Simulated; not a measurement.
# Timings for CuGe6: PBE, RPA@PBE and more

CuGe6 has 7 atoms, and is taken here with a charge of +1 and with spin multiplicity 1. A run at the RPA@PBE/def2-SVP level (223 basis functions) took 16 s, on 4 threads of an Arm Neoverse V1, building on an earlier run. Every run below took under five minutes.

Neighbour distances: Ge–Ge 2.48 to 2.60 Å, Cu–Ge 2.37 to 2.42 Å. Single points, computed with an electronic-structure code. Settings: no search from other starts. Each one ran with 4 threads of an Arm Neoverse V1.

| Method | Basis | Energy (hartree) | Correlation energy (hartree) | HOMO–LUMO gap (eV) | Wall time | Notes |
| --- | --- | --- | --- | --- | --- | --- |
| PBE-D4 | def2-SVP (223 functions) | −14098.56456 | – | 1.37 | 7.0 s | started from an earlier run |
| r²SCAN-D4 | def2-TZVP (333 functions) | −14102.38977 | – | 1.56 | 30 s | started from an earlier run; also forces |
| HF | 6-31G (189 functions) | −14088.55621 | – | 6.62 | 10 s |  |
| B3LYP-D4 | 6-31G (189 functions) | −14100.31107 | – | 2.34 | 13 s |  |
| PBE0-D4 | def2-SVP (223 functions) | −14098.84341 | – | 2.73 | 17 s | started from an earlier run |
| PBE-QIDH | def2-TZVP (333 functions) | −14098.36117 | – | – | 62 s | 63 frozen orbitals; started from an earlier run |
| MP2 | def2-SVP (223 functions) | −14090.79303 | −1.66571 | – | 21 s | 63 frozen orbitals; started from an earlier run |
| RPA@PBE | def2-SVP (223 functions) | −14091.22491 | −2.25008 | – | 16 s | 63 frozen orbitals; started from an earlier run |

At the same numerical settings on the same kind of machine, B3LYP-D4/6-31G took about 1.2 times as long as HF/6-31G. No ratio to HF/6-31G is drawn for the other higher levels, since the runs differ in settings.

The RPA@PBE/def2-SVP run was launched with `dft run in.yaml --threads 4 --pin off --events-out ev --progress --plain --max-ram 4787MiB`.

Times are wall-clock times, each measured once on a shared host, where other jobs can slow it. The times of the program are those of a development build of December 2026. Results belong to these settings; their convergence is not shown here.
